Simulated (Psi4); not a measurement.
# C6H8 at 9 levels of theory: results, times and hardware

C6H8 (SMILES CC=C=C=CC) has 14 atoms, and is taken here as neutral and with spin multiplicity 3, which need not be its ground state. A run at the MP2/6-31G* level (100 basis functions) finished in 7.8 s in Psi4, on 1 thread of an Intel Xeon 6975P-C (Granite Rapids).

Neighbour distances: C–C 1.26 to 1.49 Å, C–H 1.09 Å. Single points, run with Psi4 1.11. Settings: 6-31G* (100 functions); unrestricted.

| Method | Energy (hartree) | Correlation energy (hartree) | Dipole (D) | Wall time | Hardware | Notes |
| --- | --- | --- | --- | --- | --- | --- |
| PBE | −232.93488 | – | 0.45 | 2.2 min | 1 thread, Intel Xeon Platinum 8259CL (Cascade Lake) | also forces |
| TPSS | −233.30718 | – | 0.41 | 4.8 min | 1 thread, Intel Xeon Platinum 8259CL (Cascade Lake) |  |
| r²SCAN | −233.11188 | – | 0.42 | 3.7 min | 1 thread, Intel Xeon Platinum 8259CL (Cascade Lake) | also forces |
| HF | −231.69276 | – | 0.27 | 6.9 s | 1 thread, Intel Xeon 6975P-C (Granite Rapids) | also forces |
| B3LYP | −233.26251 | – | 0.38 | 82 s | 1 thread, Intel Xeon Platinum 8259CL (Cascade Lake) | also forces |
| ωB97M-V | −233.12377 | – | 0.38 | 13 min | 1 thread, Intel Xeon Platinum 8259CL (Cascade Lake) |  |
| ωB97X-V | −233.17625 | – | 0.39 | 11 min | 1 thread, Intel Xeon Platinum 8259CL (Cascade Lake) |  |
| B2PLYP | −232.96978 | – | – | 68 s | 1 thread, Intel Xeon Platinum 8259CL (Cascade Lake) | 6 frozen orbitals; density fitting for correlation |
| MP2 | −232.41797 | −0.72522 | – | 7.8 s | 1 thread, Intel Xeon 6975P-C (Granite Rapids) | 6 frozen orbitals |

No ratio to PBE is drawn for the higher levels, since the runs differ in hardware or settings.

The MP2 run was launched with `psi4 -n 1 calc.dat calc.out`.

Times are wall-clock times, each measured once on a host shared with other jobs, which makes it rough. Results belong to these settings; their convergence is not shown here.
